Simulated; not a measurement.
How long does PBE0 take for C12H10O2S?

C12H10O2S (SMILES O=S(=O)(c1ccccc1)c1ccccc1) has 25 atoms, and is taken here as neutral and with spin multiplicity 3, which need not be its ground state. A run at the PBE0-D4/def2-SVP level (264 basis functions) needed 44 s, on 4 threads of an Arm Neoverse V1. Every run below took under a minute.

Neighbour distances: S–O 1.47 Å, C–S 1.80 Å, C–C 1.40 Å, C–H 1.09 Å. Single points, run with an electronic-structure code. Settings: def2-SVP (264 functions); unrestricted; no search from other starts. Each one ran with 4 threads of an Arm Neoverse V1.

Method   Energy (hartree)  Wall time  Notes
PBE-D4   −1010.28381       24 s       started from an earlier run
PBE0-D4  −1010.33742       44 s

No ratio is drawn from the two times, since the runs differ in settings.

The PBE0-D4 run was launched with:
    dft run in.yaml --threads 4 --pin off --events-out ev --progress --plain --max-ram 6963MiB

Times are wall-clock times, each measured once on a shared host, where other jobs can slow it. The times of the program are those of a development build of December 2026. Results belong to these settings; their convergence is not shown here.
